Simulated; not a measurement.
# What HF and r²SCAN cost for C5H5ClF2O

C5H5ClF2O (SMILES FC(F)OC(Cl)=C1CC1) has 14 atoms, and is taken here as neutral and with spin multiplicity 1. A run at the r²SCAN-D4/def2-SVP level (155 basis functions) needed 1.9 s, on 4 threads of an Arm Neoverse V2.

Neighbour distances include: C–Cl 1.75 Å, C–F 1.34 to 1.36 Å, C–O 1.36 to 1.38 Å, C–C 1.31 to 1.51 Å. Single points, computed with an electronic-structure code. Each run used 4 threads of an Arm Neoverse V2.
- r²SCAN-D4 (def2-SVP, 155 functions; no search from other starts): 1.9 s; energy −927.82090 hartree
- HF (STO-3G, 54 functions): 0.27 s; energy −914.35067 hartree

No ratio is drawn from the two times, since the runs differ in settings.

The r²SCAN-D4/def2-SVP run was launched with `dft run input.yaml --threads 4 --pin off --max-ram 7830MiB --events-out events.jsonl --progress --plain --runs-dir runs`.

Times are wall-clock times, each measured once on a host shared with other jobs, which makes it rough. The times of the program are those of a development build of December 2026. Unless noted, its times include a search for a lower state from other starts. The results hold for the settings shown, and need not be converged.
